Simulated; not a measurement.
# How long does RPA@PBE take for V2N2?

V2N2 has 4 atoms, and is taken here as neutral and with spin multiplicity 1. A run at the RPA@PBE/def2-TZVP level (152 basis functions) finished in 3.4 s, on 4 threads of an Arm Neoverse V1, building on an earlier run. Every run below took under a minute.

Neighbour distances: V–V 1.92 Å, V–N 1.88 Å, N–N 1.44 Å. Single points, computed with an electronic-structure code. Settings: no search from other starts. Each run used 4 threads of an Arm Neoverse V1.

| Method | Basis | Energy (hartree) | Correlation energy (hartree) | HOMO–LUMO gap (eV) | Wall time | Notes |
| --- | --- | --- | --- | --- | --- | --- |
| LDA | def2-TZVP (152 functions) | −1992.38150 | – | 0.84 | 0.95 s | started from an earlier run |
| PBE-D4 | def2-TZVP (152 functions) | −1996.93410 | – | 1.03 | 1.6 s | started from an earlier run |
| r²SCAN-D4 | def2-TZVP (152 functions) | −1997.34431 | – | 1.55 | 3.5 s | started from an earlier run |
| HF | 6-31G (72 functions) | −1994.01482 | – | 6.81 | 1.3 s |  |
| BHLYP-D4 | def2-TZVP (152 functions) | −1997.17053 | – | 4.37 | 7.0 s | started from an earlier run |
| LC-ωPBE | def2-TZVP (152 functions) | −1996.91280 | – | 7.11 | 3.7 s | started from an earlier run |
| ωB97X-V | def2-TZVP (152 functions) | −1997.06962 | – | 6.73 | 11 s | started from an earlier run |
| MP2 | def2-TZVP (152 functions) | −1995.73555 | −1.42348 | – | 13 s | 12 frozen orbitals; started from an earlier run |
| RPA@PBE | def2-TZVP (152 functions) | −1996.22261 | −2.06269 | – | 3.4 s | 12 frozen orbitals; started from an earlier run |

No ratio to PBE-D4/def2-TZVP is drawn for the higher levels, because of a start from an earlier run.

The RPA@PBE/def2-TZVP run was launched with `dft run in.yaml --threads 4 --pin off --events-out ev --progress --plain --max-ram 3916MiB`.

Times are wall-clock times, each measured once on a shared host, where other jobs can slow it. The times of the program are those of a development build of December 2026. Results belong to these settings; their convergence is not shown here.
